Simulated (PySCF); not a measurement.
# BHBrCl at 2 levels of theory: results, times and hardware

The system is BHBrCl in a periodic box. A run at the G₀W₀@PBE0 level (4 atoms, 1×1×1 k mesh) needed 45 s in PySCF, on 2 threads of an Intel Xeon at 2.7 GHz, building on an earlier run.

Cell: 4 atoms, edges of 13.000, 11.000 and 11.000 Å, angles of 90°. Single points, computed with PySCF 2.14.0. Settings: Gaussian basis pob-tzvp-rev2 (all-electron); a 1×1×1 k mesh; no spin polarisation; integrals read from an earlier run. Hardware for each run: 2 threads of an Intel Xeon at 2.7 GHz.
- RPA@PBE (15 frozen bands; time includes a second solve with a finite-size correction): 39 s; correlation energy −4.515 eV/atom
- G₀W₀@PBE0 (15 frozen bands): 45 s; gap 11.49 eV

No ratio is drawn from the two times, because of a start from an earlier run. The 11.49 eV of G₀W₀@PBE0 is a quasiparticle gap; its starting point has 7.09 eV.

The G₀W₀@PBE0 run was launched with `OMP_NUM_THREADS=2 python -u run.py > log`.

Times are wall-clock times, each measured once on a shared host, where other jobs can slow it. Gaps lie between the cell's highest filled and lowest empty level on the k mesh. The results hold for the settings shown, and need not be converged.
